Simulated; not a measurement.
# The cost of calculations on TaSi16N24

The system is a supercell of composition TaSi16N24. A run at the HSE06 level (41 atoms, 1×1×1 shifted k mesh) finished in 29 s, on one NVIDIA H100 GPU and 2 threads of an AMD EPYC 7R13 (Zen 3).

Cell: 41 atoms, edges of 7.625, 7.625 and 8.731 Å, angles of 90°, 90° and 120°, 10.72 Å³ per atom. Single point with forces, populations, fields on a grid and analysis of states, computed with an electronic-structure code. Settings: plane waves to 420 eV with PAW; a 1×1×1 shifted k mesh; spin-polarised; symmetry off. HSE06 took 29 s on one NVIDIA H100 GPU and 2 threads of an AMD EPYC 7R13 (Zen 3). Result: gap 1.41 eV, largest force 1.091 eV/Å, net moment 3.00 μB.

The forces show that the atoms are well away from equilibrium.

Starting cell: 41 atoms, edges of 7.625, 7.625 and 8.731 Å, angles of 90°, 90° and 120°, 10.72 Å³ per atom. Its atoms' positions may differ from those above. Relaxation of the atoms, run with an electronic-structure code. Further output: populations. Settings: plane waves to 420 eV with PAW; a 1×1×1 shifted k mesh; spin-polarised; symmetry off. PBEsol took 24 s on one NVIDIA H100 GPU and 2 threads of an AMD EPYC 7R13 (Zen 3). Result: gap 0.29 eV, net moment 3.00 μB.

The HSE06 run was launched with `dft run in.yaml --threads 2 --pin off --max-ram 30400MiB --runs-dir r --events-out ev --progress --plain --backend cuda --devices 0, --max-vram 18GiB`.

Times are wall-clock times, each measured once on a shared host, where other jobs can slow it. Other jobs may have used the GPU too. The times of the program are those of a development build of December 2026. With spin, its times can include a search for a lower state. Gaps lie between the cell's highest filled and lowest empty level on the k mesh. The 1×1×1 mesh is coarse, and a denser one would cost more. The results hold for the settings shown, and need not be converged.
